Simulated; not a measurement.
# The cost of calculations on Ge3Te4

Ge3Te4 has 7 atoms, and is taken here as neutral and with spin multiplicity 3, which need not be its ground state. A run at the PBE0-D4/def2-SVP level (200 basis functions) needed 37 s, on 4 threads of an Arm Neoverse V2. Every run below took under a minute.

Neighbour distances: Te–Te 2.73 Å, Ge–Te 2.57 to 2.84 Å, Ge–Ge 2.71 Å. Single points, computed with an electronic-structure code. Settings: def2-SVP (200 functions); unrestricted; no search from other starts; core potential. Each run used 4 threads of an Arm Neoverse V2.
- PBE-D4 (started from an earlier run): 13 s; energy −7301.57714 hartree
- r²SCAN-D4 (started from an earlier run): 32 s; energy −7302.90884 hartree
- PBE0-D4: 37 s; energy −7301.77968 hartree

No ratio to PBE-D4 is drawn for r²SCAN-D4 or PBE0-D4, because of different settings or a start from an earlier run.

The PBE0-D4 run was launched with `dft run in.yaml --threads 4 --pin off --events-out ev --progress --plain --max-ram 4787MiB`.

Each time is the wall time of a single run on a host shared with other jobs, which makes it rough. The program was a development build of December 2026, and later builds may differ in speed. The results hold for the settings shown, and need not be converged.
